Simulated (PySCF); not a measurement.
# C3H9AsSi2 at 2 levels of theory: results, times and hardware

C3H9AsSi2 has 15 atoms, and is taken here as neutral and with spin multiplicity 1. An NMR calculation at the PBE0/pcSseg-1 level (185 basis functions) finished in 23 s in PySCF, on 1 thread of an Intel Xeon Platinum 8488C (Sapphire Rapids).

Neighbour distances include: Si–As 2.41 to 2.42 Å, Si–C 1.80 Å, C–C 1.23 to 1.45 Å, As–H 1.52 Å. Single point, run with PySCF 2.14.0 (with in-house routines). Settings: ma-def2-SVP (179 functions); density fitting. B3LYP-D3(BJ) took 21 s on 1 thread of an Arm Neoverse N1. Result: energy −2934.10179 hartree, HOMO–LUMO gap 4.39 eV, dipole 2.61 D.

Another geometry was used too. Neighbour distances include: Si–As 2.31 to 2.32 Å, Si–C 1.91 Å, C–C 1.20 to 1.41 Å, As–H 1.44 Å. The geometry need not be a minimum. NMR calculation, run with PySCF 2.14.0 (with in-house routines). Settings: pcSseg-1 (185 functions); density fitting. PBE0 took 23 s on 1 thread of an Intel Xeon Platinum 8488C (Sapphire Rapids). Result: mean C shielding 115.0 ppm, mean H shielding 28.23 ppm, HOMO–LUMO gap 6.65 eV.

Each time is the wall time of a single run on a host shared with other jobs, which makes it rough. Results belong to these settings; their convergence is not shown here.
